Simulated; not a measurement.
# What HF and r²SCAN cost for Si3HClF

Si3HClF (SMILES F[Si](Cl)[SiH]=[Si]) has 6 atoms, and is taken here as neutral and with spin multiplicity 2. A run at the r²SCAN-D4/def2-SVP level (91 basis functions) finished in 3.3 s, on 2 threads of an Intel Xeon 6975P-C (Granite Rapids). Every run below took under ten seconds.

Neighbour distances: Si–Cl 2.13 Å, Si–Si 2.21 to 2.29 Å, Si–F 1.66 Å, Si–H 1.49 Å. Single points, computed with an electronic-structure code. Settings: unrestricted. Each one ran with 2 threads of an Intel Xeon 6975P-C (Granite Rapids).
- r²SCAN-D4 (def2-SVP, 91 functions; no search from other starts): 3.3 s; energy −1428.44110 hartree
- HF (STO-3G, 42 functions): 1.9 s; energy −1409.93321 hartree

No cost ratio is given, since the runs differ in settings. ⟨S²⟩ of the unrestricted determinant reaches 1.55, against 0.75 for a pure spin state.

The r²SCAN-D4/def2-SVP run was launched with `dft run input.yaml --threads 2 --pin off --max-ram 4350MiB --events-out events.jsonl --progress --plain --runs-dir runs`.

Times are wall-clock times, each measured once on a host shared with other jobs, which makes it rough. The program was a development build of December 2026, and later builds may differ in speed. Unless noted, its times include a search for a lower state from other starts. The results hold for the settings shown, and need not be converged.
